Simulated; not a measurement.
# Timings for CH3NSSn: PBE, CCSD(T) and more

CH3NSSn has 7 atoms, and is taken here as neutral and with spin multiplicity 1. A run at the CCSD(T)/def2-TZVPP level (196 basis functions) finished in 64 s, on 4 threads of an Intel Xeon at 2.5 GHz, building on an earlier run. Every run below took under five minutes.

Neighbour distances: Sn–N 2.03 Å, C–S 1.58 Å, C–N 1.19 Å, Sn–H 1.70 Å. Single points, computed with an electronic-structure code. Settings: no search from other starts; core potential; started from an earlier run. Hardware for each run: 4 threads of an Intel Xeon at 2.5 GHz.

| Method | Basis | Energy (hartree) | Correlation energy (hartree) | HOMO–LUMO gap (eV) | Dipole (D) | Wall time | Notes |
| --- | --- | --- | --- | --- | --- | --- | --- |
| LDA | def2-TZVP (167 functions) | −704.67551 | – | 4.28 | – | 1.3 s |  |
| PBE-D4 | def2-TZVP (167 functions) | −706.91109 | – | 4.33 | – | 2.3 s |  |
| r²SCAN-D4 | def2-TZVP (167 functions) | −707.19566 | – | 4.99 | – | 3.8 s |  |
| HF | def2-TZVP (167 functions) | −704.98721 | – | 11.11 | – | 2.2 s |  |
| BHLYP-D4 | def2-TZVP (167 functions) | −707.06730 | – | 7.82 | – | 3.1 s |  |
| LC-ωPBE | def2-TZVP (167 functions) | −707.03737 | – | 10.65 | – | 3.1 s |  |
| PBE0-D4 | def2-TZVP (167 functions) | −706.94966 | – | 6.19 | 4.62 | 5.0 s | also forces |
| B2PLYP | def2-TZVP (167 functions) | −706.77956 | – | – | – | 6.0 s | 11 frozen orbitals |
| MP2 | def2-TZVP (167 functions) | −705.81667 | −0.82944 | – | – | 3.4 s | 11 frozen orbitals |
| RPA@PBE | def2-TZVP (167 functions) | −706.20624 | −1.27929 | – | – | 4.4 s | 11 frozen orbitals |
| CCSD(T) | def2-TZVPP (196 functions) | −705.88657 | −0.89874 | – | – | 64 s | 11 frozen orbitals |

No ratio to PBE-D4/def2-TZVP is drawn for the higher levels, because of different settings or a start from an earlier run.

The CCSD(T)/def2-TZVPP run was launched with `dft run in.yaml --threads 4 --pin off --events-out ev --progress --plain --max-ram 3916MiB`.

Each time is the wall time of a single run on a host shared with other jobs, which makes it rough. The program was a development build of December 2026, and later builds may differ in speed. Results belong to these settings; their convergence is not shown here.
